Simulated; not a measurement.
# The cost of calculations on LuMn6Ge6

The system is a crystal of composition LuMn6Ge6. A run at the r²SCAN level (13 atoms, 8×8×4 k mesh) needed 2.8 min, on 1 thread of an Intel Xeon 6975P-C (Granite Rapids), building on an earlier run.

Starting cell: 13 atoms, space group P6/mmm, edges of 5.131, 5.131 and 8.140 Å, angles of 90°, 90° and 120°, 14.28 Å³ per atom. Relaxation of cell and atoms, computed with an electronic-structure code. Further output: populations. Settings: plane waves to 420 eV with PAW; a 9×9×4 k mesh; spin-polarised. PBE took 17 min on 1 thread of an Arm Neoverse V1. Result: relaxed volume 14.36 Å³/atom, no gap, net moment 11.53 μB.

Another cell: 13 atoms, space group P6/mmm, edges of 5.220, 5.220 and 8.148 Å, angles of 90°, 90° and 60°, 14.79 Å³ per atom. Single point with forces, stress, bands on a path, DOS, Bader charges, populations and fields on a grid, run with an electronic-structure code. Settings: plane waves to 500 eV with PAW; an 8×8×4 k mesh; no spin polarisation; started from an earlier run. r²SCAN took 2.8 min on 1 thread of an Intel Xeon 6975P-C (Granite Rapids). Result: no gap, pressure −14.1 GPa, largest force 0.196 eV/Å.

The r²SCAN run was launched with `dft run input.yaml --threads 1 --pin off --max-ram 2560MiB --backend cpu --events-out ev --progress --plain --runs-dir out`.

Each time is the wall time of a single run on a host shared with other jobs, which makes it rough. The times of the program are those of a development build of December 2026. With spin, its times can include a search for a lower state. The results hold for the settings shown, and need not be converged.
